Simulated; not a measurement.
# The cost of calculations on Hg3CdO4

The system is a crystal of composition Hg3CdO4. A run at the r²SCAN level (8 atoms, 8×8×12 k mesh) took 13 min, on 1 thread of an Intel Xeon at 2.5 GHz (Skylake/Cascade Lake).

Cell: 8 atoms, space group Cmmm, edges of 6.145, 6.145 and 3.402 Å, angles of 90°, 90° and 113.3°, 14.75 Å³ per atom. Single points with forces, stress, bands on a path, DOS, Bader charges and populations, run with an electronic-structure code. Settings: an 8×8×12 k mesh; no spin polarisation. Hardware for each run: 1 thread of an Intel Xeon at 2.5 GHz (Skylake/Cascade Lake).

| Method | Basis | Gap (eV) | Pressure (GPa) | Largest force (eV/Å) | Wall time | Notes |
| --- | --- | --- | --- | --- | --- | --- |
| PBE | PAW, 420 eV | none | 0.0 | 0.001 | 7.9 min |  |
| PBEsol | PAW, 420 eV | none | −6.3 | 0.065 | 7.8 min | also fields on a grid |
| r²SCAN | PAW, 500 eV | none | −4.9 | 0.012 | 13 min | also fields on a grid |

No ratio to PBE is drawn for r²SCAN, since the runs differ in settings.

The r²SCAN run was launched with `dft run input.yaml --threads 1 --pin off --max-ram 2560MiB --backend cpu --events-out ev --progress --plain --runs-dir out`.

Each time is the wall time of a single run on a shared host, where other jobs can slow it. The times of the program are those of a development build of December 2026. Results belong to these settings; their convergence is not shown here.
